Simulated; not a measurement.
# CH2NTe at 6 levels of theory: results, times and hardware

CH2NTe has 5 atoms, and is taken here with a charge of +1 and with spin multiplicity 1. A run at the CCSD(T)/def2-TZVPP level (140 basis functions) needed 13 s, on 2 threads of an Intel Xeon. Every run below took under a minute.

Neighbour distances: C–Te 1.84 Å, C–N 1.27 Å, N–H 1.02 Å. Single points, computed with an electronic-structure code. Settings: def2-TZVPP (140 functions); core potential. Each run used 2 threads of an Intel Xeon.

| Method | Energy (hartree) | Correlation energy (hartree) | HOMO–LUMO gap (eV) | Wall time | Notes |
| --- | --- | --- | --- | --- | --- |
| PBE-D4 | −361.69675 | – | – | 1.3 s |  |
| r²SCAN-D4 | −361.85868 | – | – | 2.0 s |  |
| B3LYP-D4 | −361.90024 | – | – | 1.5 s |  |
| PBE0-D4 | −361.70561 | – | 4.15 | 1.8 s |  |
| ωB97M-V | −361.73660 | – | – | 3.9 s |  |
| CCSD(T) | −361.03738 | −0.82744 | – | 13 s | 6 frozen orbitals |

With matching settings and hardware, r²SCAN-D4 took about 1.6 times as long as PBE-D4, ωB97M-V about 3.1 times and CCSD(T) about 9.9 times.

The CCSD(T) run was launched with `dft run in.yaml --threads 2 --pin off --events-out ev --progress --plain --max-ram 4352MiB`.

Times are wall-clock times, each measured once on a shared host, where other jobs can slow it. The times of the program are those of a development build of December 2026. Unless noted, its times include a search for a lower state from other starts. The results hold for the settings shown, and need not be converged.
